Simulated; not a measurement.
Timings for C2H5Si: PBE, CCSD(T) and more

C2H5Si (SMILES C1C[SiH+]1) has 8 atoms, and is taken here with a charge of +1 and with spin multiplicity 1. A run at the CCSD(T)/def2-TZVPP level (174 basis functions) needed 23 s, on 2 threads of an Arm Neoverse V1. Every run below took under a minute.

Neighbour distances: Si–C 1.79 Å, C–C 1.59 Å, Si–H 1.48 Å, C–H 1.09 Å. Single points, computed with an electronic-structure code. Settings: def2-TZVPP (174 functions). Hardware for each run: 2 threads of an Arm Neoverse V1.

Method     Energy (hartree)  Correlation energy (hartree)  HOMO–LUMO gap (eV)  Wall time  Notes
PBE-D4     −368.11727        –                             –                   1.8 s
r²SCAN-D4  −368.29504        –                             –                   3.8 s
B3LYP-D4   −368.40299        –                             –                   2.4 s
PBE0-D4    −368.15514        –                             4.96                2.5 s
ωB97M-V    −368.30629        –                             –                   7.0 s
CCSD(T)    −367.74461        −0.48418                      –                   23 s       7 frozen orbitals

At the same numerical settings on the same kind of machine, r²SCAN-D4 took about 2.1 times as long as PBE-D4, ωB97M-V about 3.9 times and CCSD(T) about 12 times.

The CCSD(T) run was launched with:
    dft run in.yaml --threads 2 --pin off --events-out ev --progress --plain --max-ram 4352MiB

Times are wall-clock times, each measured once on a shared host, where other jobs can slow it. The program was a development build of December 2026, and later builds may differ in speed. Unless noted, its times include a search for a lower state from other starts. Results belong to these settings; their convergence is not shown here.
